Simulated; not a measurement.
# The cost of calculations on CO2Se

CO2Se (SMILES O=[C][Se+]=O) has 4 atoms, and is taken here with a charge of +1 and with spin multiplicity 2. A run at the CCSD(T)/def2-SVP level (74 basis functions) finished in 13 s, on 1 thread of an Arm Neoverse V1. Every run below took under a minute.

Neighbour distances: Se–O 1.62 Å, C–Se 2.27 Å, C–O 1.12 Å. Single points, run with an electronic-structure code. Settings: unrestricted. Hardware for each run: 1 thread of an Arm Neoverse V1.

| Method | Basis | Energy (hartree) | Correlation energy (hartree) | Wall time | Notes |
| --- | --- | --- | --- | --- | --- |
| PBE0 | def2-TZVPD (174 functions) | −2589.28820 | – | 14 s | also forces |
| MP2 | def2-TZVPP (141 functions) | −2587.95616 | −0.82361 | 21 s | 12 frozen orbitals |
| CCSD(T) | def2-SVP (74 functions) | −2587.32263 | −0.73752 | 13 s | 12 frozen orbitals |

No ratio to PBE0/def2-TZVPD is drawn for MP2/def2-TZVPP or CCSD(T)/def2-SVP, since the runs differ in settings. The T1 diagnostic reaches 0.045, so coupled cluster is less dependable here than usual.

Another geometry was used too. Neighbour distances: Se–O 1.55 Å, C–Se 1.92 Å, C–O 1.12 Å. Single point, computed with an electronic-structure code. Settings: def2-SVP (74 functions); unrestricted; no search from other starts. r²SCAN-D4 took 3.6 s on 1 thread of an Arm Neoverse V1. Result: energy −2589.14209 hartree.

The CCSD(T)/def2-SVP run was launched with `dft run input.yaml --threads 1 --pin off --max-ram 2610MiB --events-out events.jsonl --progress --plain --runs-dir runs`.

Times are wall-clock times, each measured once on a shared host, where other jobs can slow it. The program was a development build of December 2026, and later builds may differ in speed. Unless noted, its times include a search for a lower state from other starts. Results belong to these settings; their convergence is not shown here.
